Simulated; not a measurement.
# ZrH2Se2F2: results and run times by method

ZrH2Se2F2 has 7 atoms, and is taken here as neutral and with spin multiplicity 3, which need not be its ground state. A run at the r²SCAN-D4/def2-SVP level (133 basis functions) took 11 s, on 2 threads of an Arm Neoverse V2. Every run below took under a minute.

Neighbour distances: Zr–Se 2.60 to 2.88 Å, Zr–F 1.87 Å, Zr–H 1.75 Å, Se–H 1.45 Å. Single points, run with an electronic-structure code. Settings: unrestricted. Each run used 2 threads of an Arm Neoverse V2.
- r²SCAN-D4 (def2-SVP, 133 functions; no search from other starts; core potential): 11 s; energy −5050.38297 hartree
- HF (STO-3G, 75 functions): 12 s; energy −8447.80258 hartree

No cost ratio is given, since the runs differ in settings.

The r²SCAN-D4/def2-SVP run was launched with `dft run input.yaml --threads 2 --pin off --max-ram 6090MiB --events-out events.jsonl --progress --plain --runs-dir runs`.

Times are wall-clock times, each measured once on a shared host, where other jobs can slow it. The program was a development build of December 2026, and later builds may differ in speed. Unless noted, its times include a search for a lower state from other starts. The results hold for the settings shown, and need not be converged.
